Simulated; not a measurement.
# What r²SCAN and CCSD(T) cost for C4H6B2S

C4H6B2S (SMILES Bc1csc(B)c1) has 13 atoms, and is taken here as neutral and with spin multiplicity 1. A run at the CCSD(T)/def2-SVP level (132 basis functions) took 17 s, on 2 threads of an Intel Xeon Platinum 8375C (Ice Lake). Every run below took under a minute.

Neighbour distances include: C–S 1.70 to 1.77 Å, C–C 1.40 to 1.43 Å, B–C 1.52 to 1.54 Å, C–H 1.10 Å. Single points, run with an electronic-structure code. Each run used 2 threads of an Intel Xeon Platinum 8375C (Ice Lake).

| Method | Basis | Energy (hartree) | Correlation energy (hartree) | Wall time | Notes |
| --- | --- | --- | --- | --- | --- |
| MP2 | def2-TZVPP (312 functions) | −602.91665 | −1.00187 | 10 s | 11 frozen orbitals |
| CCSD(T) | def2-SVP (132 functions) | −602.46080 | −0.90848 | 17 s | 11 frozen orbitals |

No ratio is drawn from the two times, since the runs differ in settings.

Another geometry was used too. Neighbour distances include: C–S 1.70 to 1.76 Å, C–C 1.37 to 1.42 Å, B–C 1.52 to 1.53 Å, C–H 1.07 to 1.08 Å. Single point, run with an electronic-structure code. Settings: def2-SVP (132 functions); no search from other starts. r²SCAN-D4 took 2.3 s on 2 threads of an Intel Xeon Platinum 8375C (Ice Lake). Result: energy −603.45787 hartree, HOMO–LUMO gap 4.04 eV.

The CCSD(T)/def2-SVP run was launched with `dft run input.yaml --threads 2 --pin off --max-ram 5220MiB --events-out events.jsonl --progress --plain --runs-dir runs`.

Times are wall-clock times, each measured once on a shared host, where other jobs can slow it. The program was a development build of December 2026, and later builds may differ in speed. Unless noted, its times include a search for a lower state from other starts. The results hold for the settings shown, and need not be converged.
